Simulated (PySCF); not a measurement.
# What BLYP and PBE0 cost for C5H8FN

C5H8FN (SMILES [H]N=C(C)C(C)=CF) has 15 atoms, and is taken here as neutral and with spin multiplicity 1. A TDDFT calculation at the PBE0/def2-SVPD level (207 basis functions) needed 47 s in PySCF, on 1 thread of an Arm Neoverse V1. Every run below took under a minute.

Neighbour distances include: C–F 1.34 Å, C–N 1.27 Å, C–C 1.33 to 1.50 Å, N–H 1.02 Å. TDDFT calculations with polarisability, computed with PySCF 2.14.0 (with in-house routines). Settings: def2-SVPD (207 functions); density fitting. Hardware for each run: 1 thread of an Arm Neoverse V1.
- BLYP (3 singlets and 5 triplets): 40 s; lowest singlet excitation 4.16 eV, HOMO–LUMO gap 3.93 eV
- PBE0 (6 singlets and 2 triplets): 47 s; lowest singlet excitation 4.69 eV, HOMO–LUMO gap 6.25 eV

No ratio is drawn from the two times, since the runs differ in settings.

Times are wall-clock times, each measured once on a host shared with other jobs, which makes it rough. Results belong to these settings; their convergence is not shown here.
